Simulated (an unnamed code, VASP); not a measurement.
# The cost of calculations on Rb2BrF

The system is a crystal of composition Rb2BrF. A run at the G₀W₀@PBE level (4 atoms, 4×4×4 k mesh) needed 62 min in VASP, with 1 MPI rank on an Intel Xeon.

Cell: 4 atoms, space group R-3m, edges of 7.777 Å, angles of 32.7°, 30.58 Å³ per atom. Single points, computed with VASP 6.6.1. Settings: a 4×4×4 k mesh; no spin polarisation.

| Method | Basis | Gap (eV) | Pressure (GPa) | Largest force (eV/Å) | Wall time | Hardware | Notes |
| --- | --- | --- | --- | --- | --- | --- | --- |
| PBE | PAW (Br, F, Rb_sv), 600 eV | 4.12 | 0.9 | 0.093 | 2.3 min | 1 MPI rank, AMD EPYC (Zen 5) | also forces, stress and fields on a grid |
| r²SCAN | PAW (Br, F, Rb_sv), 660 eV | 4.72 | 0.0 | 0.006 | 9.2 min | 1 MPI rank, Intel Xeon | also forces and stress |
| PBE0 | PAW (Br, F, Rb_sv), 520 eV | 6.07 | 0.4 | 0.080 | 62 min | 4 MPI ranks, Intel Xeon Platinum 8488C (Sapphire Rapids) | also forces and stress |
| G₀W₀@PBE | PAW (Br_GW, F_GW, Rb_sv_GW), 500 eV | 6.55 | – | – | 62 min | 1 MPI rank, Intel Xeon | 214 bands; screening to 80 eV; PRECFOCK = Fast |
| G₀W₀@PBEsol | PAW (Br_GW, F_GW, Rb_sv_GW), 500 eV | 6.39 | – | – | 86 min | 1 MPI rank, Intel Xeon | 336 bands; screening to 60 eV; PRECFOCK = Fast |
| G₀W₀@r²SCAN | PAW (Br_GW, F_GW, Rb_sv_GW), 500 eV | 6.79 | – | – | 50 min | 1 MPI rank, AMD EPYC (Zen 5) | 46 bands; screening to 60 eV; PRECFOCK = Fast |

No ratio to PBE is drawn for the higher levels, since the runs differ in hardware or settings. The 6.55 eV of G₀W₀@PBE is a quasiparticle gap; its starting point has 4.12 eV. The times of r²SCAN and PBE0 include a first step with PBE, which took 2.8 min and 34 s. Of the 50 min for G₀W₀@r²SCAN, the GW step itself took 11 min. A busy host probably lengthened the run of PBE0.

The cell is the same as above. Single points, run with the unnamed code. Settings: no spin polarisation.

| Method | Basis | k mesh | Gap (eV) | Pressure (GPa) | Largest force (eV/Å) | Notes |
| --- | --- | --- | --- | --- | --- | --- |
| PBE | PAW, 420 eV | 8×8×8 | 4.12 | 0.9 | 0.090 | also forces, stress and bands on a path |
| r²SCAN | PAW, 500 eV | 6×6×6 | 4.71 | 0.0 | 0.001 | also forces and stress |
| HSE06 | PAW, 420 eV | 4×4×4 | 5.33 | 0.5 | 0.075 | also forces and stress |
| G₀W₀@PBE | PAW, 420 eV | 4×4×4 | 6.75 | – | – | 460 empty bands; screening to 140 eV; contour deformation |

No ratio to PBE is drawn for r²SCAN, HSE06 or G₀W₀@PBE, since the runs differ in hardware and settings. The 6.75 eV of G₀W₀@PBE is a quasiparticle gap; its starting point has 4.12 eV.

Each step of the G₀W₀@PBE (VASP) run was launched with `mpirun -np 1 vasp_std > vasp.out`.

Times are wall-clock times, each measured once on a host shared with other jobs, which makes it rough. The unnamed code was a development build of December 2026. Gaps are read on the k mesh, which can miss the band edges. The results hold for the settings shown, and need not be converged.
